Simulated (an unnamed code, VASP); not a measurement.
# AgSbCl6: results and run times by method

The system is a crystal of composition AgSbCl6. A relaxation of cell and atoms at the r²SCAN+rVV10 level (8 atoms, 4×4×4 k mesh) finished in 58 s in the unnamed code, on 4 threads of an Intel Xeon 6975P-C (Granite Rapids).

Starting cell: 8 atoms, space group R-3m, edges of 7.193 Å, angles of 110.7°, 34.15 Å³ per atom. Relaxation of cell and atoms, computed with the unnamed code. Further output: fields on a grid. Settings: plane waves to 500 eV with PAW; a 4×4×4 k mesh; no spin polarisation. r²SCAN+rVV10 took 58 s on 4 threads of an Intel Xeon 6975P-C (Granite Rapids). Result: relaxed volume 30.85 Å³/atom, gap 1.09 eV.

The cell is the same as at the start above. Single point with forces, stress and fields on a grid, run with VASP 6.6.1. Settings: plane waves to 500 eV with PAW (Ag, Cl, Sb); a 4×4×4 k mesh; no spin polarisation; PBEsol. Result: gap 0.71 eV, pressure −0.1 GPa, largest force 0.007 eV/Å.

The r²SCAN+rVV10 run was launched with `dft run input.yaml --threads 4 --pin off --max-ram 4608MiB --backend cpu --events-out ev --progress --plain --runs-dir out`.

Each time is the wall time of a single run on a host shared with other jobs, which makes it rough. The unnamed code was a development build of December 2026, and later builds may differ in speed. Gaps are read on the k mesh, which can miss the band edges. Results belong to these settings; their convergence is not shown here.
